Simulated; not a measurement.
# How long does B3LYP take for C22H12?

C22H12 has 34 atoms, and is taken here with a charge of +1 and with spin multiplicity 2. A run at the B3LYP/def2-TZVP level (754 basis functions) finished in 6.1 min, on 8 threads of an Arm Neoverse V1.

Neighbour distances: C–C 1.37 to 1.45 Å, C–H 1.09 Å. Single points, run with an electronic-structure code. Settings: def2-TZVP (754 functions); unrestricted. Hardware for each run: 8 threads of an Arm Neoverse V1.
- PBE: 82 s; energy −844.61845 hartree
- B3LYP: 6.1 min; energy −845.69068 hartree
- PBE0: 2.9 min; energy −844.68642 hartree
- ωB97X-V: 17 min; energy −845.44676 hartree

No ratio to PBE is drawn for B3LYP, PBE0 or ωB97X-V, because of searches for a lower state.

The B3LYP run was launched with `dft run input.yaml --threads 8 --pin off --max-ram 20480MiB --backend cpu --events-out ev --progress --plain --runs-dir out`.

Each time is the wall time of a single run on a shared host, where other jobs can slow it. The program was a development build of December 2026, and later builds may differ in speed. Unless noted, its times include a search for a lower state from other starts. The results hold for the settings shown, and need not be converged.
